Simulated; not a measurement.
# How long does CCSD(T) take for CH5AlFNO?

CH5AlFNO (SMILES C[NH][Al]([OH])[F]) has 10 atoms, and is taken here as neutral and with spin multiplicity 1. A run at the CCSD(T)/def2-TZVPP level (236 basis functions) needed 86 s, on 4 threads of an Intel Xeon Platinum 8259CL (Cascade Lake). Every run below took under five minutes.

Neighbour distances include: Al–F 1.65 Å, Al–O 1.69 Å, Al–N 1.75 Å, C–N 1.45 Å. Single points, computed with an electronic-structure code. Each run used 4 threads of an Intel Xeon Platinum 8259CL (Cascade Lake).

| Method | Basis | Energy (hartree) | Correlation energy (hartree) | HOMO–LUMO gap (eV) | Dipole (D) | Wall time | Notes |
| --- | --- | --- | --- | --- | --- | --- | --- |
| PBE-D4 | def2-TZVPP (236 functions) | −513.23022 | – | 4.35 | 0.85 | 3.0 s | also forces |
| r²SCAN-D4 | def2-TZVPP (236 functions) | −513.50545 | – | 5.11 | 0.80 | 5.0 s | also forces |
| PBE0-D4 | def2-TZVPP (236 functions) | −513.26197 | – | 6.57 | – | 3.4 s |  |
| ωB97M-V | def2-TZVPP (236 functions) | −513.55881 | – | 10.48 | 0.75 | 11 s | also forces |
| ωB97X-V | def2-TZVPP (236 functions) | −513.53268 | – | 10.94 | – | 8.0 s |  |
| B2PLYP | def2-TZVPP (236 functions) | −513.37180 | – | – | – | 5.5 s | 9 frozen orbitals |
| MP2 | def2-QZVPP (448 functions) | −512.80554 | −1.03231 | – | – | 18 s | 9 frozen orbitals |
| CCSD(T) | def2-TZVPP (236 functions) | −512.76229 | −1.01018 | – | – | 86 s | 9 frozen orbitals |

At the same numerical settings on the same kind of machine, r²SCAN-D4/def2-TZVPP took about 1.7 times as long as PBE-D4/def2-TZVPP, and ωB97M-V/def2-TZVPP about 3.6 times. No ratio to PBE-D4/def2-TZVPP is drawn for the other higher levels, since the runs differ in settings.

The CCSD(T)/def2-TZVPP run was launched with `dft run in.yaml --threads 4 --pin off --events-out ev --progress --plain --max-ram 10444MiB`.

Each time is the wall time of a single run on a shared host, where other jobs can slow it. The times of the program are those of a development build of December 2026. Unless noted, its times include a search for a lower state from other starts. The results hold for the settings shown, and need not be converged.
